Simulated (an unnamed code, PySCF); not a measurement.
# Timings for SiBr2ClF: LDA, CCSD(T) and more

SiBr2ClF (SMILES F[Si](Cl)(Br)Br) has 5 atoms, and is taken here as neutral and with spin multiplicity 1. A run at the CCSD(T)/def2-TZVPP level (211 basis functions) took 2.8 min in the unnamed code, on 4 threads of an Arm Neoverse V1.

Neighbour distances: Si–Br 2.18 Å, Si–Cl 2.02 Å, Si–F 1.58 Å. Single points, computed with the unnamed code. Each run used 4 threads of an Arm Neoverse V1.

| Method | Basis | Energy (hartree) | Correlation energy (hartree) | HOMO–LUMO gap (eV) | Dipole (D) | Wall time | Notes |
| --- | --- | --- | --- | --- | --- | --- | --- |
| LDA | def2-TZVPP (211 functions) | −5987.76291 | – | 5.59 | – | 1.1 s |  |
| BLYP-D4 | def2-TZVPP (211 functions) | −5998.18980 | – | 5.62 | – | 2.1 s |  |
| B97M-V | def2-TZVPP (211 functions) | −5996.98625 | – | 6.58 | – | 8.0 s |  |
| r²SCAN-D4 | def2-TZVPP (211 functions) | −5998.01948 | – | 6.40 | 0.58 | 5.5 s | also forces |
| BHLYP-D4 | def2-TZVPP (211 functions) | −5998.10016 | – | 10.12 | – | 4.0 s |  |
| HSE06-D4 | def2-TZVPP (211 functions) | −5997.17611 | – | 7.18 | – | 4.4 s |  |
| PBE0-D4 | def2-TZVPP (211 functions) | −5997.18519 | – | 7.95 | – | 3.9 s |  |
| B2PLYP | def2-TZVPP (211 functions) | −5997.07418 | – | – | – | 6.0 s | 29 frozen orbitals |
| MP2 | def2-QZVPP (375 functions) | −5994.91145 | −1.78668 | – | – | 18 s | 29 frozen orbitals |
| RPA@PBE | def2-TZVPP (211 functions) | −5994.57920 | −1.65115 | – | – | 4.6 s | 29 frozen orbitals |
| CCSD(T) | def2-TZVPP (211 functions) | −5994.15774 | −1.15847 | – | – | 2.8 min | 29 frozen orbitals |

On like hardware and at like settings, B2PLYP/def2-TZVPP took about 5.2 times as long as LDA/def2-TZVPP, RPA@PBE/def2-TZVPP about 4.0 times and CCSD(T)/def2-TZVPP about 150 times. No ratio to LDA/def2-TZVPP is drawn for r²SCAN-D4/def2-TZVPP or MP2/def2-QZVPP, since the runs differ in settings.

Neighbour distances: Si–Br 2.18 Å, Si–Cl 2.02 Å, Si–F 1.58 Å. Single points, computed with PySCF 2.14.0. Each run used 1 thread of an Intel Xeon at 2.7 GHz.

| Method | Basis | Energy (hartree) | Correlation energy (hartree) | HOMO–LUMO gap (eV) | Dipole (D) | Notes |
| --- | --- | --- | --- | --- | --- | --- |
| SVWN5 | 6-31G (89 functions) | −5986.76749 | – | 5.05 | 0.89 | also forces |
| HF | def2-SVP (114 functions) | −5991.96488 | – | 15.13 | 0.70 | also forces |
| PBE0 | def2-SVP (114 functions) | −5996.15507 | – | 8.10 | 0.60 | also forces |
| B2PLYP | def2-SVP (114 functions) | −5995.97233 | – | – | – | 29 frozen orbitals |
| CCSD(T) | 6-31G* (114 functions) | −5993.16074 | −0.90992 | – | – | 29 frozen orbitals |

The CCSD(T)/def2-TZVPP run was launched with `dft run in.yaml --threads 4 --pin off --events-out ev --progress --plain --max-ram 10444MiB`.

Times are wall-clock times, each measured once on a host shared with other jobs, which makes it rough. The times of the unnamed code are those of a development build of December 2026. Unless noted, its times include a search for a lower state from other starts. Results belong to these settings; their convergence is not shown here.
